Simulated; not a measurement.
What PBE and HSE06 cost for NaAl35N36

The system is a supercell of composition NaAl35N36 with a charge of −2 per cell. A run at the HSE06 level (72 atoms, 1×1×1 shifted k mesh) needed 69 s, on 8 threads of an Arm Neoverse V2, building on an earlier run. Every run below took under five minutes.

Cell: 72 atoms, edges of 9.389, 9.389 and 10.035 Å, angles of 90°, 90° and 120°, 10.64 Å³ per atom. Single points with forces, computed with an electronic-structure code. Settings: a 1×1×1 shifted k mesh; no spin polarisation. Each run used 8 threads of an Arm Neoverse V2.

Method  Basis                         Gap (eV)  Largest force (eV/Å)  Wall time  Notes
PBE     PAW (an earlier set), 420 eV  4.33      0.021                 4.2 s      started from an earlier run
r²SCAN  PAW (an earlier set), 500 eV  4.93      0.103                 8.9 s
HSE06   PAW (an earlier set), 420 eV  5.68      0.111                 69 s       started from an earlier run; also populations and analysis of states

No ratio to PBE is drawn for r²SCAN or HSE06, since the runs differ in settings. From PBE to HSE06 the gap goes from 4.33 to 5.68 eV.

The HSE06 run was launched with:
    dft run input.yaml --threads 8 --pin off --max-ram 19783MiB --backend cpu --events-out ev --progress --plain --runs-dir out

Each time is the wall time of a single run on a shared host, where other jobs can slow it. The times of the program are those of a development build of December 2026. Gaps lie between the cell's highest filled and lowest empty level on the k mesh. The 1×1×1 mesh is coarse, and a denser one would cost more. The results hold for the settings shown, and need not be converged.
